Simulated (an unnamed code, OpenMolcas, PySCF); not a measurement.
# What CCSD(T) cost for C4H4O2

C4H4O2 (SMILES O=C1C=CCO1) has 10 atoms, and is taken here as neutral and with spin multiplicity 1. A run at the CCSD(T)/def2-TZVPP level (242 basis functions) needed 2.8 min in the unnamed code, on 4 threads of an Arm Neoverse V1.

Neighbour distances: C–O 1.19 to 1.41 Å, C–C 1.33 to 1.49 Å, C–H 1.08 to 1.10 Å. Single points, run with the unnamed code. Each run used 4 threads of an Arm Neoverse V1.

| Method | Basis | Energy (hartree) | Correlation energy (hartree) | HOMO–LUMO gap (eV) | Dipole (D) | Wall time | Notes |
| --- | --- | --- | --- | --- | --- | --- | --- |
| LDA | def2-TZVPP (242 functions) | −302.91015 | – | 3.98 | – | 1.2 s |  |
| BLYP-D4 | def2-TZVPP (242 functions) | −305.32713 | – | 4.05 | – | 2.0 s |  |
| B97M-V | def2-TZVPP (242 functions) | −305.35435 | – | 4.72 | – | 9.0 s |  |
| r²SCAN-D4 | def2-TZVPP (242 functions) | −305.23233 | – | 4.50 | 4.94 | 4.7 s | also forces |
| HSE06-D4 | def2-TZVPP (242 functions) | −305.03957 | – | 5.85 | – | 2.7 s |  |
| LC-ωPBE | def2-TZVPP (242 functions) | −305.19159 | – | 11.75 | – | 2.4 s |  |
| PBE0-D4 | def2-TZVPP (242 functions) | −305.05510 | – | 6.64 | – | 2.6 s |  |
| PBE-QIDH | def2-TZVPP (242 functions) | −304.99814 | – | – | – | 5.5 s | 6 frozen orbitals |
| MP2 | def2-QZVPP (462 functions) | −304.81494 | −1.15946 | – | – | 22 s | 6 frozen orbitals |
| RPA@PBE | def2-TZVPP (242 functions) | −305.26261 | −1.68961 | – | – | 4.8 s | 6 frozen orbitals |
| CCSD(T) | def2-TZVPP (242 functions) | −304.79415 | −1.15203 | – | – | 2.8 min | 6 frozen orbitals |

On like hardware and at like settings, PBE-QIDH/def2-TZVPP took about 4.4 times as long as LDA/def2-TZVPP, RPA@PBE/def2-TZVPP about 3.8 times and CCSD(T)/def2-TZVPP about 130 times. No ratio to LDA/def2-TZVPP is drawn for r²SCAN-D4/def2-TZVPP or MP2/def2-QZVPP, since the runs differ in settings.

Another geometry was used too. Neighbour distances: C–O 1.20 to 1.41 Å, C–C 1.33 to 1.49 Å, C–H 1.07 to 1.10 Å. Single points, computed with PySCF 2.14.0. Settings: cc-pVDZ (104 functions). Each one ran with 1 thread of an Arm Neoverse V1.

| Method | Energy (hartree) | Correlation energy (hartree) | HOMO–LUMO gap (eV) | Dipole (D) | Notes |
| --- | --- | --- | --- | --- | --- |
| PBE | −304.93539 | – | 3.93 | 4.40 |  |
| r²SCAN | −305.12826 | – | 4.41 | 4.66 |  |
| B3LYP | −305.28310 | – | 6.07 | 4.64 |  |
| B2PLYP | −304.99155 | – | – | – | 6 frozen orbitals |
| CCSD(T) | −304.48196 | −0.93954 | – | – | 6 frozen orbitals |

Neighbour distances: C–O 1.19 to 1.41 Å, C–C 1.33 to 1.49 Å, C–H 1.08 to 1.10 Å. Single points, computed with OpenMolcas 26.06. Settings: cc-pVDZ (104 functions). Each run used 1 thread of an Arm Neoverse V1.

| Method | Energy (hartree) | Correlation energy (hartree) | HOMO–LUMO gap (eV) | Dipole (D) | Notes |
| --- | --- | --- | --- | --- | --- |
| PBE | −304.93592 | – | 3.94 | 4.39 | also forces |
| r²SCAN | −305.12870 | – | 4.42 | 4.66 | also forces |
| HF | −303.54239 | – | 13.63 | 5.39 | also forces |
| B3LYP | −305.28347 | – | 6.08 | 4.63 | also forces |
| B2PLYP | −304.99187 | – | – | – | 6 frozen orbitals |
| MP2 | −304.41675 | −0.87436 | – | – | 6 frozen orbitals |
| CCSD(T) | −304.48222 | −0.93982 | – | – | 6 frozen orbitals; Cholesky decomposition |

The CCSD(T)/def2-TZVPP run was launched with `dft run in.yaml --threads 4 --pin off --events-out ev --progress --plain --max-ram 10444MiB`.

Times are wall-clock times, each measured once on a shared host, where other jobs can slow it. The times of the unnamed code are those of a development build of December 2026. Unless noted, its times include a search for a lower state from other starts. Results belong to these settings; their convergence is not shown here.
